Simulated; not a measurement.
# The cost of calculations on TaIn4

The system is a crystal of composition TaIn4. A run at the r²SCAN level (5 atoms, 8×8×8 k mesh) needed 17 s, on 1 thread of an Arm Neoverse V2. Every run below took under a minute.

Cell: 5 atoms, space group Im-3m, edges of 5.688 Å, angles of 109.5°, 28.33 Å³ per atom. Single points with forces and stress, computed with an electronic-structure code. Settings: no spin polarisation. Hardware for each run: 1 thread of an Arm Neoverse V2.
- PBE (plane waves to 420 eV with PAW; 4×4×4 mesh): 2.5 s; no gap, pressure −0.2 GPa
- r²SCAN (plane waves to 500 eV with PAW; 8×8×8 mesh): 17 s; no gap, pressure −1.7 GPa

No ratio is drawn from the two times, since the runs differ in settings.

The r²SCAN run was launched with `dft run input.yaml --threads 1 --pin off --max-ram 2560MiB --backend cpu --events-out ev --progress --plain --runs-dir out`.

Each time is the wall time of a single run on a shared host, where other jobs can slow it. The times of the program are those of a development build of December 2026. The results hold for the settings shown, and need not be converged.
